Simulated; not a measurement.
# How long does r²SCAN take for Si2PF2?

Si2PF2 (SMILES F[Si]1=[Si-]P1F) has 5 atoms, and is taken here with a charge of −1 and with spin multiplicity 1. A run at the r²SCAN-D4/def2-SVPD level (118 basis functions) needed 2.5 s, on 2 threads of an Arm Neoverse V2. Every run below took under ten seconds.

Neighbour distances: Si–P 2.29 to 2.32 Å, Si–Si 2.34 Å, P–F 1.72 Å, Si–F 1.74 Å. Single points, computed with an electronic-structure code. Hardware for each run: 2 threads of an Arm Neoverse V2.

| Method | Basis | Energy (hartree) | HOMO–LUMO gap (eV) | Wall time | Notes |
| --- | --- | --- | --- | --- | --- |
| r²SCAN-D4 | def2-SVPD (118 functions) | −1119.49343 | 0.41 | 2.5 s | no search from other starts |
| HF | STO-3G (37 functions) | −1103.93857 | – | 0.16 s |  |

No ratio is drawn from the two times, since the runs differ in settings.

The r²SCAN-D4/def2-SVPD run was launched with `dft run input.yaml --threads 2 --pin off --max-ram 4350MiB --events-out events.jsonl --progress --plain --runs-dir runs`.

Times are wall-clock times, each measured once on a host shared with other jobs, which makes it rough. The times of the program are those of a development build of December 2026. Unless noted, its times include a search for a lower state from other starts. Results belong to these settings; their convergence is not shown here.
